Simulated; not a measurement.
# What LDA and CCSD(T) cost for C2H7BS2

C2H7BS2 has 12 atoms, and is taken here as neutral and with spin multiplicity 1. A run at the CCSD(T)/def2-TZVPP level (275 basis functions) took 3.3 min, on 4 threads of an Arm Neoverse V1.

Neighbour distances include: S–S 2.04 Å, C–S 1.80 Å, B–S 1.92 to 1.98 Å, B–C 1.58 Å. Single points, computed with an electronic-structure code. Each run used 4 threads of an Arm Neoverse V1.

| Method | Basis | Energy (hartree) | Correlation energy (hartree) | HOMO–LUMO gap (eV) | Dipole (D) | Wall time | Notes |
| --- | --- | --- | --- | --- | --- | --- | --- |
| LDA | def2-TZVPP (275 functions) | −897.96242 | – | 3.42 | – | 1.6 s |  |
| BLYP-D4 | def2-TZVPP (275 functions) | −901.69885 | – | 3.49 | – | 2.9 s |  |
| B97M-V | def2-TZVPP (275 functions) | −901.56247 | – | 4.10 | – | 12 s |  |
| r²SCAN-D4 | def2-TZVPP (275 functions) | −901.63127 | – | 3.93 | 2.94 | 6.5 s | also forces |
| HSE06-D4 | def2-TZVPP (275 functions) | −901.32522 | – | 4.90 | – | 4.1 s |  |
| LC-ωPBE | def2-TZVPP (275 functions) | −901.44900 | – | 10.68 | – | 3.3 s |  |
| PBE0-D4 | def2-TZVPP (275 functions) | −901.34764 | – | 5.68 | – | 4.0 s |  |
| PBE-QIDH | def2-TZVPP (275 functions) | −901.15159 | – | – | – | 7.5 s | 13 frozen orbitals |
| MP2 | def2-QZVPP (521 functions) | −900.54368 | −0.88773 | – | – | 33 s | 13 frozen orbitals |
| RPA@PBE | def2-TZVPP (275 functions) | −900.97252 | −1.40165 | – | – | 7.0 s | 13 frozen orbitals |
| CCSD(T) | def2-TZVPP (275 functions) | −900.55330 | −0.92470 | – | – | 3.3 min | 13 frozen orbitals |

At the same numerical settings on the same kind of machine, PBE-QIDH/def2-TZVPP took about 4.7 times as long as LDA/def2-TZVPP, RPA@PBE/def2-TZVPP about 4.4 times and CCSD(T)/def2-TZVPP about 130 times. No ratio to LDA/def2-TZVPP is drawn for r²SCAN-D4/def2-TZVPP or MP2/def2-QZVPP, since the runs differ in settings.

The CCSD(T)/def2-TZVPP run was launched with `dft run in.yaml --threads 4 --pin off --events-out ev --progress --plain --max-ram 10444MiB`.

Each time is the wall time of a single run on a host shared with other jobs, which makes it rough. The times of the program are those of a development build of December 2026. Unless noted, its times include a search for a lower state from other starts. Results belong to these settings; their convergence is not shown here.
